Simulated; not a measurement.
# The cost of calculations on Ga16N15H

The system is a supercell of composition Ga16N15H. A run at the HSE06 level (32 atoms, 1×1×1 shifted k mesh) needed 65 s, on one NVIDIA H100 GPU and 2 threads of an AMD EPYC 7R13 (Zen 3), building on an earlier run. Every run below took under five minutes.

Cell: 32 atoms, edges of 6.437, 6.437 and 10.486 Å, angles of 90°, 90° and 120°, 11.76 Å³ per atom. Single points with forces, run with an electronic-structure code. Settings: a 1×1×1 shifted k mesh; no spin polarisation. Each one ran with one NVIDIA H100 GPU and 2 threads of an AMD EPYC 7R13 (Zen 3).

| Method | Basis | Gap (eV) | Largest force (eV/Å) | Wall time | Notes |
| --- | --- | --- | --- | --- | --- |
| PBE | PAW, 550 eV | 2.12 | 0.029 | 26 s |  |
| r²SCAN | PAW, 500 eV | 2.41 | 0.232 | 34 s |  |
| HSE06 | PAW, 420 eV | 3.07 | 0.318 | 65 s | started from an earlier run; also populations and analysis of states |

No ratio to PBE is drawn for r²SCAN or HSE06, since the runs differ in settings. At one k point in this cell, the results of HSE06 may be off. A busy host probably lengthened the runs of r²SCAN and HSE06.

Each time is the wall time of a single run on a shared host, where other jobs can slow it. Other jobs may have used the GPU too. The program was a development build of December 2026, and later builds may differ in speed. Gaps lie between the cell's highest filled and lowest empty level on the k mesh. The 1×1×1 mesh is coarse, and a denser one would cost more. The results hold for the settings shown, and need not be converged.
